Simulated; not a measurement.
# CH4ClNOSSi: results and run times by method

CH4ClNOSSi (SMILES O[Si]1(Cl)NCS1) has 10 atoms, and is taken here as neutral and with spin multiplicity 1. A run at the CCSD(T)/def2-TZVPP level (275 basis functions) finished in 5.0 min, on 4 threads of an Arm Neoverse V2. Every run below took under ten minutes.

Neighbour distances include: Si–Cl 2.06 Å, Si–S 2.11 Å, Si–O 1.63 Å, C–S 1.85 Å. Single points, run with an electronic-structure code. Each run used 4 threads of an Arm Neoverse V2.

| Method | Basis | Energy (hartree) | Correlation energy (hartree) | HOMO–LUMO gap (eV) | Dipole (D) | Wall time | Notes |
| --- | --- | --- | --- | --- | --- | --- | --- |
| BLYP-D4 | def2-TZVPP (275 functions) | −1318.59885 | – | 4.93 | – | 3.2 s |  |
| revPBE-D4 | def2-TZVPP (275 functions) | −1318.39206 | – | 5.03 | – | 3.0 s |  |
| B97M-V | def2-TZVPP (275 functions) | −1318.31310 | – | 5.65 | – | 13 s |  |
| r²SCAN-D4 | def2-TZVPP (275 functions) | −1318.46977 | – | 5.55 | 1.93 | 7.5 s | also forces |
| HF | cc-pVTZ (248 functions) | −1315.73873 | – | – | 1.98 | 5.5 s | also forces |
| HSE06-D4 | def2-TZVPP (275 functions) | −1318.01871 | – | 6.45 | – | 5.5 s |  |
| LC-ωPBE | def2-TZVPP (275 functions) | −1318.20286 | – | 12.30 | – | 3.8 s |  |
| PBE0-D4 | def2-TZVPP (275 functions) | −1318.04890 | – | 7.24 | – | 4.9 s |  |
| B2PLYP | def2-TZVPP (275 functions) | −1318.13571 | – | – | – | 8.5 s | 18 frozen orbitals |
| MP2 | def2-QZVPP (501 functions) | −1316.95196 | −1.17586 | – | – | 31 s | 18 frozen orbitals |
| RPA@PBE | def2-TZVPP (275 functions) | −1317.39269 | −1.73054 | – | – | 8.0 s | 18 frozen orbitals |
| CCSD(T) | def2-TZVPP (275 functions) | −1316.91298 | −1.17811 | – | – | 5.0 min | 18 frozen orbitals |

With matching settings and hardware, B2PLYP/def2-TZVPP took about 2.7 times as long as BLYP-D4/def2-TZVPP, RPA@PBE/def2-TZVPP about 2.5 times and CCSD(T)/def2-TZVPP about 95 times. No ratio to BLYP-D4/def2-TZVPP is drawn for r²SCAN-D4/def2-TZVPP or MP2/def2-QZVPP, since the runs differ in settings.

The CCSD(T)/def2-TZVPP run was launched with `dft run in.yaml --threads 4 --pin off --events-out ev --progress --plain --max-ram 10444MiB`.

Times are wall-clock times, each measured once on a host shared with other jobs, which makes it rough. The times of the program are those of a development build of December 2026. Unless noted, its times include a search for a lower state from other starts. The results hold for the settings shown, and need not be converged.
